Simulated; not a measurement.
# CH3Cl3FSi at 12 levels of theory: results, times and hardware

CH3Cl3FSi has 9 atoms, and is taken here as neutral and with spin multiplicity 2. A run at the RPA@PBE/def2-TZVPP level (272 basis functions) took 9.0 s, on 5 threads of an AMD EPYC 7R13 (Zen 3). Every run below took under five minutes.

Neighbour distances: Si–Cl 2.04 to 2.05 Å, C–F 1.38 Å, C–H 1.09 Å. No bond of normal length joins CH3F and SiCl3, which come within 3.05 Å. The geometry need not be a minimum. Single points, computed with an electronic-structure code. Settings: unrestricted.

| Method | Basis | Energy (hartree) | Correlation energy (hartree) | Wall time | Hardware | Notes |
| --- | --- | --- | --- | --- | --- | --- |
| LDA | def2-TZVPP (272 functions) | −1803.42700 | – | 4.3 s | 5 threads, AMD EPYC 7R13 (Zen 3) |  |
| PBE-D4 | def2-TZVPP (272 functions) | −1809.20601 | – | 6.5 s | 5 threads, AMD EPYC 7R13 (Zen 3) |  |
| B97M-V | def2-TZVPP (272 functions) | −1809.58933 | – | 16 s | 5 threads, AMD EPYC 7R13 (Zen 3) |  |
| r²SCAN-D4 | def2-TZVPP (272 functions) | −1809.88157 | – | 8.5 s | 5 threads, AMD EPYC 7R13 (Zen 3) |  |
| HF | STO-3G (49 functions) | −1786.63302 | – | 0.80 s | 5 threads, AMD EPYC 7R13 (Zen 3) |  |
| B3LYP-D4 | def2-TZVPP (272 functions) | −1810.13690 | – | 12 s | 5 threads, AMD EPYC 7R13 (Zen 3) |  |
| PBE0-D4 | def2-TZVPP (272 functions) | −1809.34748 | – | 13 s | 5 threads, AMD EPYC 7R13 (Zen 3) |  |
| ωB97M-V | def2-TZVPP (272 functions) | −1809.92271 | – | 16 s | 5 threads, AMD EPYC 7R13 (Zen 3) |  |
| B2PLYP | def2-TZVPP (272 functions) | −1809.45706 | – | 14 s | 5 threads, AMD EPYC 7R13 (Zen 3) | 22 frozen orbitals |
| MP2 | def2-QZVPP (484 functions) | −1807.95328 | −1.19496 | 9.5 s | 1 × NVIDIA H100 + 5 threads, AMD EPYC 7R13 (Zen 3) | 22 frozen orbitals |
| RPA@PBE | def2-TZVPP (272 functions) | −1808.41006 | −1.78331 | 9.0 s | 5 threads, AMD EPYC 7R13 (Zen 3) | 22 frozen orbitals |
| CCSD(T) | def2-SVP (115 functions) | −1806.82962 | −0.87953 | 21 s | 5 threads, AMD EPYC 7R13 (Zen 3) | 22 frozen orbitals |

No ratio to PBE-D4/def2-TZVPP is drawn for the higher levels, because of different hardware or settings or searches for a lower state. A busy host probably lengthened several of these runs.

Neighbour distances at the start: Si–Cl 2.03 to 2.04 Å, C–F 1.29 Å, Si–H 1.34 Å, C–H 1.10 Å. No bond of normal length joins SiHCl3 and CH2F, which come within 2.10 Å. Geometry optimisation, computed with an electronic-structure code. Settings: def2-TZVP (228 functions); unrestricted. PBE0-D4 took 92 s on one NVIDIA H100 GPU and 5 threads of an AMD EPYC 7R13 (Zen 3). Result: energy −1809.32477 hartree, dipole 2.30 D.

The RPA@PBE/def2-TZVPP run was launched with `dft run in.yaml --threads 5 --pin off --events-out ev --progress --plain --max-ram 66560MiB --backend cpu`.

Each time is the wall time of a single run on a shared host, where other jobs can slow it. Other jobs may have used the GPU too. The times of the program are those of a development build of December 2026. Unless noted, its times include a search for a lower state from other starts. The results hold for the settings shown, and need not be converged.
